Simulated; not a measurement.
# The cost of calculations on YAu3

The system is a crystal of composition YAu3. A relaxation of cell and atoms at the r²SCAN level (8 atoms, 8×6×8 k mesh) finished in 11 min, on 1 thread of an Arm Neoverse V1.

Starting cell: 8 atoms, space group Pmmn, edges of 5.000, 6.228 and 5.103 Å, angles of 90°, 19.87 Å³ per atom. Relaxations of cell and atoms, computed with an electronic-structure code. Settings: an 8×6×8 k mesh; no spin polarisation.

| Method | Basis | Relaxed volume (Å³/atom) | Gap (eV) | Wall time | Hardware |
| --- | --- | --- | --- | --- | --- |
| PBE | PAW, 420 eV | 20.24 | none | 16 min | 1 thread, Intel Xeon at 2.5 GHz (Skylake/Cascade Lake) |
| r²SCAN | PAW, 500 eV | 19.85 | none | 11 min | 1 thread, Arm Neoverse V1 |

No ratio is drawn from the two times, since the runs differ in hardware and settings.

The r²SCAN run was launched with `dft run input.yaml --threads 1 --pin off --max-ram 2560MiB --backend cpu --events-out ev --progress --plain --runs-dir out`.

Times are wall-clock times, each measured once on a host shared with other jobs, which makes it rough. The times of the program are those of a development build of December 2026. Results belong to these settings; their convergence is not shown here.
